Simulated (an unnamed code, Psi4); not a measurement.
# C2H3ClF2: results and run times by method

C2H3ClF2 (SMILES CC(F)(F)Cl) has 8 atoms, and is taken here as neutral and with spin multiplicity 3, which need not be its ground state. A run at the CCSD(T)/cc-pVDZ level (89 basis functions) finished in 3.1 min in the unnamed code, on 1 thread of an Arm Neoverse V1.

Neighbour distances: C–Cl 1.78 Å, C–F 1.34 Å, C–C 1.50 Å, C–H 1.09 Å. Single points, computed with the unnamed code. Settings: cc-pVDZ (89 functions); unrestricted. Hardware for each run: 1 thread of an Arm Neoverse V1.

| Method | Energy (hartree) | Correlation energy (hartree) | Wall time | Notes |
| --- | --- | --- | --- | --- |
| BLYP | −737.58485 | – | 44 s |  |
| PBE | −737.17356 | – | 47 s |  |
| r²SCAN | −737.49664 | – | 2.3 min |  |
| HF | −735.61879 | – | 14 s |  |
| B3LYP | −737.66176 | – | 40 s |  |
| PBE0 | −737.22151 | – | 39 s |  |
| ωB97M-V | −737.53350 | – | 4.6 min |  |
| B2PLYP | −737.26560 | – | 51 s | 9 frozen orbitals |
| MP2 | −736.37546 | −0.75667 | 14 s | 9 frozen orbitals |
| RPA@PBE | −736.75341 | −1.21101 | 81 s | 9 frozen orbitals |
| CCSD(T) | −736.43588 | −0.81709 | 3.1 min | 9 frozen orbitals |

No ratio to PBE is drawn for the higher levels, because of different settings or searches for a lower state. MP2 gives 93 % of the correlation energy of CCSD(T).

The geometry is the same as above. Single points, computed with Psi4 1.11. Settings: cc-pVDZ (89 functions); unrestricted.

| Method | Energy (hartree) | Correlation energy (hartree) | Dipole (D) | Notes |
| --- | --- | --- | --- | --- |
| PBE | −737.17261 | – | 1.03 | also forces |
| r²SCAN | −737.49534 | – | 1.35 |  |
| HF | −735.61879 | – | 2.12 |  |
| PBE0 | −737.21943 | – | 1.53 | also forces |
| B2PLYP | −737.26567 | – | – | 9 frozen orbitals; density fitting for correlation |
| MP2 | −736.37546 | −0.75667 | – | 9 frozen orbitals |
| MP3 | −736.40649 | −0.78770 | – | 9 frozen orbitals |
| CCSD | −736.41815 | −0.79936 | – | 9 frozen orbitals |

No ratio to PBE is drawn for the higher levels, since the runs differ in hardware or settings. MP2 gives 95 % of the correlation energy of CCSD.

The CCSD(T) run was launched with `dft run run.yaml --threads 1 --pin off --max-ram 3480MiB --events-out events.jsonl --progress --plain --runs-dir runs`.

Times are wall-clock times, each measured once on a host shared with other jobs, which makes it rough. The unnamed code was a development build of December 2026, and later builds may differ in speed. Unless noted, its times include a search for a lower state from other starts. The results hold for the settings shown, and need not be converged.
